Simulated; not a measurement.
InBi3: results and run times by method

The system is a crystal of composition InBi3. A relaxation of cell and atoms at the r²SCAN level (4 atoms, 10×10×10 k mesh) took 1.9 min, on 1 thread of an Arm Neoverse V2. Every run below took under five minutes.

Starting cell: 4 atoms, space group Pm-3m, edges of 5.013 Å, angles of 90°, 31.49 Å³ per atom. Relaxations of cell and atoms, computed with an electronic-structure code. Settings: a 10×10×10 k mesh; no spin polarisation.

Method  Basis        Relaxed volume (Å³/atom)  Gap (eV)  Wall time  Hardware
PBE     PAW, 420 eV  31.15                     none      41 s       1 thread, Intel Xeon 6975P-C (Granite Rapids)
r²SCAN  PAW, 500 eV  30.62                     none      1.9 min    1 thread, Arm Neoverse V2

No cost ratio is given, since the runs differ in hardware and settings.

The r²SCAN run was launched with:
    dft run input.yaml --threads 1 --pin off --max-ram 3072MiB --backend cpu --events-out ev --progress --plain --runs-dir out

Times are wall-clock times, each measured once on a shared host, where other jobs can slow it. The program was a development build of December 2026, and later builds may differ in speed. The results hold for the settings shown, and need not be converged.
